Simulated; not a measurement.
TiOCl at 2 levels of theory: results, times and hardware

The system is a crystal of composition TiOCl. A run at the r²SCAN level (6 atoms, 10×10×4 k mesh) finished in 3.4 min, on 1 thread of an Intel Xeon at 2.5 GHz (Skylake/Cascade Lake). Every run below took under five minutes.

Starting cell: 3 atoms, space group P4/mmm, edges of 3.624, 3.624 and 3.708 Å, angles of 90°, 16.23 Å³ per atom. Relaxation of cell and atoms, computed with an electronic-structure code. Further output: populations. Settings: plane waves to 420 eV with PAW; a 6×6×6 k mesh; spin-polarised. PBE took 15 s on 1 thread of an Arm Neoverse V1. Result: relaxed volume 16.30 Å³/atom, no gap, net moment 0.41 μB.

Another cell: 6 atoms, space group P4/nmm, edges of 3.462, 3.462 and 8.707 Å, angles of 90°, 17.39 Å³ per atom. Single point with forces, stress and populations, computed with an electronic-structure code. Settings: plane waves to 500 eV with PAW; a 10×10×4 k mesh; spin-polarised. r²SCAN took 3.4 min on 1 thread of an Intel Xeon at 2.5 GHz (Skylake/Cascade Lake). Result: no gap, pressure −1.4 GPa, largest force 0.143 eV/Å, net moment 2.00 μB.

The r²SCAN run was launched with:
    dft run input.yaml --threads 1 --pin off --max-ram 2560MiB --backend cpu --events-out ev --progress --plain --runs-dir out

Each time is the wall time of a single run on a host shared with other jobs, which makes it rough. The times of the program are those of a development build of December 2026. With spin, its times can include a search for a lower state. Some runs may not have reached the lowest state. Results belong to these settings; their convergence is not shown here.
